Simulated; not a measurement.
# The cost of calculations on CH4Al

CH4Al (SMILES [CH][AlH3-]) has 6 atoms, and is taken here with a charge of −1 and with spin multiplicity 3, which need not be its ground state. A run at the r²SCAN-D4/def2-SVPD level (76 basis functions) took 5.1 s, on 1 thread of an Intel Xeon at 2.5 GHz (Skylake/Cascade Lake). Every run below took under ten seconds.

Neighbour distances: Al–C 1.96 Å, Al–H 1.62 to 1.64 Å, C–H 1.10 Å. Single points, run with an electronic-structure code. Settings: unrestricted. Each one ran with 1 thread of an Intel Xeon at 2.5 GHz (Skylake/Cascade Lake).

| Method | Basis | Energy (hartree) | Wall time | Notes |
| --- | --- | --- | --- | --- |
| r²SCAN-D4 | def2-SVPD (76 functions) | −282.68057 | 5.1 s | no search from other starts |
| HF | STO-3G (18 functions) | −278.48571 | 0.49 s |  |

No ratio is drawn from the two times, since the runs differ in settings.

The r²SCAN-D4/def2-SVPD run was launched with `dft run input.yaml --threads 1 --pin off --max-ram 2610MiB --events-out events.jsonl --progress --plain --runs-dir runs`.

Times are wall-clock times, each measured once on a host shared with other jobs, which makes it rough. The program was a development build of December 2026, and later builds may differ in speed. Unless noted, its times include a search for a lower state from other starts. Results belong to these settings; their convergence is not shown here.
